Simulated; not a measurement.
# Timings for Ga63P65: PBE, HSE06 and more

The system is a supercell of composition Ga63P65 with a charge of −1 per cell. A run at the HSE06 level (128 atoms, 1×1×1 shifted k mesh) took 5.0 min, on one NVIDIA H100 GPU and 4 threads of an AMD EPYC 7R13 (Zen 3), building on an earlier run.

Cell: 128 atoms, edges of 15.420 Å, angles of 60°, 20.25 Å³ per atom. Single points with forces, run with an electronic-structure code. Settings: spin-polarised; total moment held. Each one ran with one NVIDIA H100 GPU and 4 threads of an AMD EPYC 7R13 (Zen 3).
- PBE (plane waves to 420 eV with PAW (an earlier set); 2×2×2 shifted mesh; started from an earlier run; also populations, field gradients and analysis of states): 1.7 min; gap 0.15 eV, largest force 0.138 eV/Å, net moment 1.00 μB
- r²SCAN (plane waves to 500 eV with PAW (an earlier set); 2×2×2 shifted mesh): 39 s; gap 0.40 eV, largest force 0.393 eV/Å, net moment 1.00 μB
- HSE06 (plane waves to 420 eV with PAW (an earlier set); 1×1×1 shifted mesh; started from an earlier run; also populations, field gradients and analysis of states): 5.0 min; largest force 0.310 eV/Å

No ratio to PBE is drawn for r²SCAN or HSE06, since the runs differ in settings. At one k point in this cell, the results of HSE06 may be off.

Times are wall-clock times, each measured once on a shared host, where other jobs can slow it. Other jobs may have used the GPU too. The program was a development build of December 2026, and later builds may differ in speed. With spin, its times can include a search for a lower state. Gaps lie between the cell's highest filled and lowest empty level on the k mesh. The results hold for the settings shown, and need not be converged.
